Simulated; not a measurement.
MoH2O2Cl2F2 at 2 levels of theory: results, times and hardware

MoH2O2Cl2F2 has 9 atoms, and is taken here as neutral and with spin multiplicity 1. A run at the r²SCAN-D4/def2-SVP level (133 basis functions) took 4.5 s, on 2 threads of an Arm Neoverse V1.

Neighbour distances include: Mo–Cl 2.21 Å, Mo–F 1.78 to 1.81 Å, Mo–O 1.64 to 1.73 Å, Cl–H 1.29 Å. No bond of normal length joins MoHO2ClF2 and HCl, which come within 2.78 Å. Single points, run with an electronic-structure code. Each run used 2 threads of an Arm Neoverse V1.

Method     Basis                     Energy (hartree)  HOMO–LUMO gap (eV)  Wall time  Notes
r²SCAN-D4  def2-SVP (133 functions)  −1339.39537       3.53                4.5 s      no search from other starts; core potential
HF         STO-3G (67 functions)     −5190.21092       –                   0.99 s

No cost ratio is given, since the runs differ in settings.

The r²SCAN-D4/def2-SVP run was launched with:
    dft run input.yaml --threads 2 --pin off --max-ram 6090MiB --events-out events.jsonl --progress --plain --runs-dir runs

Each time is the wall time of a single run on a shared host, where other jobs can slow it. The times of the program are those of a development build of December 2026. Unless noted, its times include a search for a lower state from other starts. The results hold for the settings shown, and need not be converged.
